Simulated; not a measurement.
# How long does CCSD(T) take for MgAsH2?

MgAsH2 has 4 atoms, and is taken here as neutral and with spin multiplicity 4, which need not be its ground state. A run at the CCSD(T)/def2-QZVPP level (212 basis functions) finished in 62 min, on 1 thread of an Arm Neoverse V1.

Neighbour distances: Mg–As 2.61 Å, As–H 1.53 Å. Single points, computed with an electronic-structure code.

| Method | Basis | Energy (hartree) | Correlation energy (hartree) | Wall time | Hardware | Notes |
| --- | --- | --- | --- | --- | --- | --- |
| BLYP | def2-QZVPP (212 functions) | −2437.09831 | – | 43 s | 1 thread, Arm Neoverse V1 | unrestricted |
| PBE | def2-QZVPP (212 functions) | −2436.58842 | – | 36 s | 1 thread, Arm Neoverse V1 | unrestricted |
| B97M-V | def2-QZVPP (212 functions) | −2436.58298 | – | 1.8 min | 1 thread, Arm Neoverse V1 | unrestricted |
| r²SCAN | def2-QZVPP (212 functions) | −2437.01784 | – | 76 s | 1 thread, Arm Neoverse V1 | unrestricted |
| HF | def2-QZVPP (212 functions) | −2434.90868 | – | 50 s | 1 thread, Arm Neoverse V1 | unrestricted |
| B3LYP | def2-QZVPP (212 functions) | −2437.11284 | – | 60 s | 1 thread, Arm Neoverse V1 | unrestricted |
| PBE0 | def2-QZVPP (212 functions) | −2436.67260 | – | 46 s | 1 thread, Arm Neoverse V1 | unrestricted |
| ωB97M-V | def2-QZVPP (212 functions) | −2436.88690 | – | 2.6 min | 1 thread, Arm Neoverse V1 | unrestricted |
| B2PLYP | def2-QZVPP (212 functions) | −2436.51442 | – | 57 s | 1 thread, Arm Neoverse V1 | 19 frozen orbitals; unrestricted |
| CCSD(T) | def2-TZVPP (108 functions) | −2435.02263 | −0.17386 | 4.7 s | 1 × NVIDIA H100 + 2 threads, AMD EPYC 7R13 (Zen 3) | 19 frozen orbitals; restricted open-shell |
| CCSD(T) | def2-QZVPP (212 functions) | −2435.08748 | −0.18416 | 62 min | 1 thread, Arm Neoverse V1 | 19 frozen orbitals; restricted open-shell |

No ratio to PBE/def2-QZVPP is drawn for the higher levels, because of different hardware or settings or searches for a lower state.

The CCSD(T)/def2-QZVPP run was launched with `dft run in.yaml --threads 1 --pin off --events-out ev --progress --plain --max-ram 2393MiB`.

Each time is the wall time of a single run on a host shared with other jobs, which makes it rough. Other jobs may have used the GPU too. The program was a development build of December 2026, and later builds may differ in speed. Unless noted, its times include a search for a lower state from other starts. The results hold for the settings shown, and need not be converged.
